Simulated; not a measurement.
# What PBE and r²SCAN cost for Ag2HgSiSe4

The system is a crystal of composition Ag2HgSiSe4. A run at the r²SCAN level (8 atoms, 6×6×6 k mesh) took 68 s, on 2 threads of an Arm Neoverse V1.

Cell: 8 atoms, space group I-42m, edges of 7.310 Å, angles of 132.7°, 132.7° and 69.1°, 25.87 Å³ per atom. Single points with forces, stress and bands on a path, run with an electronic-structure code. Settings: a 6×6×6 k mesh; no spin polarisation. Each one ran with 2 threads of an Arm Neoverse V1.
- PBE (plane waves to 420 eV with PAW): 30 s; no gap, pressure 1.7 GPa, largest force 0.195 eV/Å
- r²SCAN (plane waves to 500 eV with PAW): 68 s; gap 0.30 eV, pressure 0.0 GPa, largest force 0.003 eV/Å

No ratio is drawn from the two times, since the runs differ in settings.

Starting cell: 8 atoms, space group I-42m, edges of 7.202 Å, angles of 132.2°, 132.2° and 69.9°, 25.12 Å³ per atom. Relaxation of cell and atoms, computed with an electronic-structure code. Further output: fields on a grid. Settings: plane waves to 500 eV with PAW; a 6×6×6 k mesh; no spin polarisation. r²SCAN+rVV10 took 2.0 min on 4 threads of an Arm Neoverse V2. Result: relaxed volume 25.40 Å³/atom, gap 0.31 eV.

The r²SCAN run was launched with `dft run input.yaml --threads 2 --pin off --max-ram 3686MiB --backend cpu --events-out ev --progress --plain --runs-dir out`.

Each time is the wall time of a single run on a host shared with other jobs, which makes it rough. The times of the program are those of a development build of December 2026. Gaps are read on the k mesh, which can miss the band edges. The results hold for the settings shown, and need not be converged.
